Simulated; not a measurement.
# The cost of calculations on AlSiHOF

AlSiHOF (SMILES [F][AlH-]1[O+]=[Si]1) has 5 atoms, and is taken here as neutral and with spin multiplicity 2. A run at the MP2/def2-TZVPP level (160 basis functions) finished in 38 s, on 1 thread of an AMD EPYC (Zen 3). Every run below took under a minute.

Neighbour distances include: Al–Si 2.71 Å, Al–F 1.66 Å, Si–O 1.65 Å, Al–O 1.77 Å. Single points, run with an electronic-structure code. Settings: unrestricted. Each run used 1 thread of an AMD EPYC (Zen 3).

| Method | Basis | Energy (hartree) | Correlation energy (hartree) | Dipole (D) | Wall time | Notes |
| --- | --- | --- | --- | --- | --- | --- |
| PBE0 | def2-TZVPD (175 functions) | −707.37187 | – | 1.92 | 39 s | also forces |
| MP2 | def2-TZVPP (160 functions) | −706.58708 | −0.64107 | – | 38 s | 12 frozen orbitals |
| CCSD(T) | def2-SVP (69 functions) | −706.05721 | −0.53148 | – | 24 s | 12 frozen orbitals |

No ratio to PBE0/def2-TZVPD is drawn for MP2/def2-TZVPP or CCSD(T)/def2-SVP, since the runs differ in settings.

Another geometry was used too. Neighbour distances include: Al–Si 2.46 Å, Al–F 1.66 Å, Si–O 1.61 Å, Al–O 1.77 Å. Single point, computed with an electronic-structure code. Settings: def2-SVP (69 functions); unrestricted; no search from other starts. r²SCAN-D4 took 9.3 s on 1 thread of an AMD EPYC (Zen 3). Result: energy −707.23559 hartree.

The MP2/def2-TZVPP run was launched with `dft run input.yaml --threads 1 --pin off --max-ram 2610MiB --events-out events.jsonl --progress --plain --runs-dir runs`.

Each time is the wall time of a single run on a host shared with other jobs, which makes it rough. The times of the program are those of a development build of December 2026. Unless noted, its times include a search for a lower state from other starts. Results belong to these settings; their convergence is not shown here.
